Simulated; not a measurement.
# How long does PBE0 take for C14H42O5Si6?

C14H42O5Si6 (SMILES C[Si](C)(C)O[Si](C)(C)O[Si](C)(C)O[Si](C)(C)O[Si](C)(C)O[Si](C)(C)C) has 67 atoms, and is taken here as neutral and with spin multiplicity 3, which need not be its ground state. A run at the PBE0-D4/def2-SVP level (584 basis functions) took 36 s, on one NVIDIA H100 GPU and 2 threads of an AMD EPYC 7R13 (Zen 3).

Neighbour distances: Si–O 1.67 to 1.69 Å, Si–C 1.87 to 1.89 Å, C–H 1.11 Å. Single points, computed with an electronic-structure code. Settings: def2-SVP (584 functions); unrestricted; no search from other starts; density fitting. Each one ran with one NVIDIA H100 GPU and 2 threads of an AMD EPYC 7R13 (Zen 3).

| Method | Energy (hartree) | Wall time | Notes |
| --- | --- | --- | --- |
| PBE-D4 | −2669.01619 | 18 s | started from an earlier run |
| PBE0-D4 | −2669.27815 | 36 s |  |

No cost ratio is given, since the runs differ in settings.

The PBE0-D4 run was launched with `dft run in.yaml --threads 2 --pin off --events-out ev --progress --plain --max-ram 32768MiB --backend cuda --devices 0, --max-vram 18GiB`.

Each time is the wall time of a single run on a shared host, where other jobs can slow it. Other jobs may have used the GPU too. The program was a development build of December 2026, and later builds may differ in speed. Results belong to these settings; their convergence is not shown here.
